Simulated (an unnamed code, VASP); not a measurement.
The cost of calculations on K2LiBr3

The system is a crystal of composition K2LiBr3. A relaxation of cell and atoms at the r²SCAN+rVV10 level (6 atoms, 4×4×4 k mesh) finished in 69 min in VASP, with 1 MPI rank on an AMD EPYC (Zen 5).

Starting cell: 6 atoms, space group R-3m, edges of 5.730 Å, angles of 81.7°, 30.47 Å³ per atom. Relaxation of cell and atoms, computed with VASP 6.6.1. Settings: plane waves to 830 eV with PAW (Br, K_sv, Li_sv); a 4×4×4 k mesh; no spin polarisation. r²SCAN+rVV10 took 69 min with 1 MPI rank on an AMD EPYC (Zen 5). Result: relaxed volume 30.25 Å³/atom, gap 3.95 eV.

The time of r²SCAN+rVV10 includes a first relaxation with PBE, which took 15 min.

Starting cell: 12 atoms, space group P1, edges of 5.852, 11.772 and 5.696 Å, angles of 81.8°, 81.6° and 80.5°, 31.68 Å³ per atom. Relaxation of cell and atoms, computed with the unnamed code. Further output: fields on a grid. Settings: plane waves to 420 eV with PAW; a 4×2×4 k mesh; no spin polarisation; PBEsol. Result: relaxed volume 33.26 Å³/atom, gap 4.20 eV.

Each step of the r²SCAN+rVV10 run was launched with:
    mpirun -np 1 vasp_std > vasp.out

Each time is the wall time of a single run on a shared host, where other jobs can slow it. The unnamed code was a development build of December 2026. Gaps are read on the k mesh, which can miss the band edges. The results hold for the settings shown, and need not be converged.
